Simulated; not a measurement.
# The cost of calculations on Ca2S

Ca2S has 3 atoms, and is taken here as neutral and with spin multiplicity 3, which need not be its ground state. A run at the PBE0-D4/def2-TZVP level (109 basis functions) finished in 1.9 s, on 4 threads of an Intel Xeon at 2.6 GHz.

Neighbour distances: Ca–S 2.45 Å. Single points, computed with an electronic-structure code. Settings: def2-TZVP (109 functions); unrestricted; no search from other starts. Each run used 4 threads of an Intel Xeon at 2.6 GHz.
- PBE-D4 (started from an earlier run): 1.1 s; energy −1752.82445 hartree
- r²SCAN-D4 (started from an earlier run): 2.7 s; energy −1753.33327 hartree
- PBE0-D4: 1.9 s; energy −1752.94618 hartree

No ratio to PBE-D4 is drawn for r²SCAN-D4 or PBE0-D4, because of different settings or a start from an earlier run.

The PBE0-D4 run was launched with `dft run in.yaml --threads 4 --pin off --events-out ev --progress --plain --max-ram 3916MiB`.

Each time is the wall time of a single run on a host shared with other jobs, which makes it rough. The times of the program are those of a development build of December 2026. Results belong to these settings; their convergence is not shown here.
